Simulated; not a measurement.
# The cost of calculations on Si3PH8Br

Si3PH8Br (SMILES [SiH3][SiH](P)[SiH2]Br) has 13 atoms, and is taken here as neutral and with spin multiplicity 1. A run at the CCSD(T)/def2-SVP level (144 basis functions) finished in 26 s, on 2 threads of an Intel Xeon at 2.7 GHz. Every run below took under a minute.

Neighbour distances include: Si–Br 2.26 Å, Si–P 2.30 Å, Si–Si 2.36 Å, P–H 1.43 Å. Single points, computed with an electronic-structure code. Each one ran with 2 threads of an Intel Xeon at 2.7 GHz.

| Method | Basis | Energy (hartree) | Correlation energy (hartree) | Wall time | Notes |
| --- | --- | --- | --- | --- | --- |
| MP2 | def2-TZVPP (328 functions) | −3785.50993 | −0.80566 | 17 s | 29 frozen orbitals |
| CCSD(T) | def2-SVP (144 functions) | −3784.71071 | −0.75010 | 26 s | 29 frozen orbitals |

No cost ratio is given, since the runs differ in settings.

Another geometry was used too. Neighbour distances include: Si–Br 2.23 Å, Si–P 2.25 Å, Si–Si 2.33 to 2.35 Å, P–H 1.38 Å. Single point, run with an electronic-structure code. Settings: def2-SVP (144 functions); no search from other starts. r²SCAN-D4 took 3.3 s on 2 threads of an Intel Xeon at 2.7 GHz. Result: energy −3788.02759 hartree, HOMO–LUMO gap 5.04 eV.

The CCSD(T)/def2-SVP run was launched with `dft run input.yaml --threads 2 --pin off --max-ram 5220MiB --events-out events.jsonl --progress --plain --runs-dir runs`.

Times are wall-clock times, each measured once on a shared host, where other jobs can slow it. The program was a development build of December 2026, and later builds may differ in speed. Unless noted, its times include a search for a lower state from other starts. Results belong to these settings; their convergence is not shown here.
